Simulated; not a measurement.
# What PBE and PBE0 cost for As4P

As4P has 5 atoms, and is taken here with a charge of +1 and with spin multiplicity 3, which need not be its ground state. A run at the PBE0-D4/def2-TZVP level (229 basis functions) needed 23 s, on 4 threads of an Arm Neoverse V2. Every run below took under a minute.

Neighbour distances: As–As 2.47 to 2.51 Å, As–P 2.33 to 2.40 Å. Single points, run with an electronic-structure code. Settings: def2-TZVP (229 functions); unrestricted; no search from other starts. Each run used 4 threads of an Arm Neoverse V2.

| Method | Energy (hartree) | Wall time | Notes |
| --- | --- | --- | --- |
| PBE-D4 | −9283.19678 | 9.5 s | started from an earlier run |
| r²SCAN-D4 | −9284.59999 | 22 s | started from an earlier run |
| PBE0-D4 | −9283.45843 | 23 s |  |

No ratio to PBE-D4 is drawn for r²SCAN-D4 or PBE0-D4, because of different settings or a start from an earlier run.

The PBE0-D4 run was launched with `dft run in.yaml --threads 4 --pin off --events-out ev --progress --plain --max-ram 8704MiB`.

Each time is the wall time of a single run on a shared host, where other jobs can slow it. The program was a development build of December 2026, and later builds may differ in speed. The results hold for the settings shown, and need not be converged.
